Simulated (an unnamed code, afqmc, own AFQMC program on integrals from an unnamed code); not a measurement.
# Timings for HfO: PBE, CCSD(T) and more

HfO has 2 atoms, and is taken here with a charge of +1 and with spin multiplicity 2. A run at the CCSD(T)/def2-QZVPP level (138 basis functions) needed 18 s in the unnamed code, on one NVIDIA H100 GPU and 2 threads of an AMD EPYC 7R13 (Zen 3).

Neighbour distances: Hf–O 1.69 Å. Single points, run with the unnamed code. Settings: unrestricted; core potential.

| Method | Basis | Energy (hartree) | Correlation energy (hartree) | Wall time | Hardware | Notes |
| --- | --- | --- | --- | --- | --- | --- |
| PBE | def2-SVP (46 functions) | −122.82657 | – | 3.9 s | 1 thread, Arm Neoverse V1 |  |
| r²SCAN | def2-SVP (46 functions) | −122.85449 | – | 13 s | 1 thread, Arm Neoverse V1 |  |
| HF | def2-SVP (46 functions) | −121.99160 | – | 0.90 s | 1 thread, Arm Neoverse V1 |  |
| B3LYP | def2-SVP (46 functions) | −122.88961 | – | 2.0 s | 1 thread, Arm Neoverse V1 |  |
| PBE0 | def2-SVP (46 functions) | −122.77810 | – | 2.8 s | 1 thread, Arm Neoverse V1 |  |
| ωB97M-V | def2-SVP (46 functions) | −122.76868 | – | 24 s | 1 thread, Arm Neoverse V1 |  |
| B2PLYP | def2-SVP (46 functions) | −122.65429 | – | 4.4 s | 1 thread, Arm Neoverse V1 | 5 frozen orbitals |
| MP2 | def2-SVP (46 functions) | −122.38907 | −0.39748 | 1.4 s | 1 thread, Arm Neoverse V1 | no frozen orbitals |
| RPA@PBE | def2-SVP (46 functions) | −122.36374 | −0.39938 | 7.5 s | 1 thread, Arm Neoverse V1 | 5 frozen orbitals |
| CCSD(T) | def2-SVP (46 functions) | −122.26504 | −0.27344 | 8.0 s | 1 thread, Arm Neoverse V1 | 5 frozen orbitals |
| CCSD(T) | def2-QZVPP (138 functions) | −122.45743 | −0.34722 | 18 s | 1 × NVIDIA H100 + 2 threads, AMD EPYC 7R13 (Zen 3) | 5 frozen orbitals |
| CCSDT(Q) | def2-SVP (46 functions) | −122.26630 | −0.27469 | 32 s | 1 thread, Arm Neoverse V1 | 5 frozen orbitals |

No ratio to PBE/def2-SVP is drawn for the higher levels, because of different hardware or settings or searches for a lower state. CCSDT(Q)/def2-SVP lies 1.26 millihartree below CCSD(T)/def2-SVP.

Another geometry was used too. Neighbour distances: Hf–O 1.72 Å. Single point, computed with afqmc (an in-house AFQMC program). Settings: def2-SVP (46 functions); unrestricted; 9 correlated electrons; integrals made beforehand. AFQMC/CISD (phaseless, with the CISD trial state; statistical error 0.91 millihartree) result: energy −122.26440 hartree.

The CCSD(T)/def2-QZVPP run was launched with `dft run in.yaml --threads 2 --pin off --events-out ev --progress --plain --max-ram 24576MiB --backend cuda --devices 0, --max-vram 18GiB`.

Times are wall-clock times, each measured once on a shared host, where other jobs can slow it. Other jobs may have used the GPU too. The unnamed code was a development build of December 2026, and later builds may differ in speed. Unless noted, its times include a search for a lower state from other starts. Results belong to these settings; their convergence is not shown here.
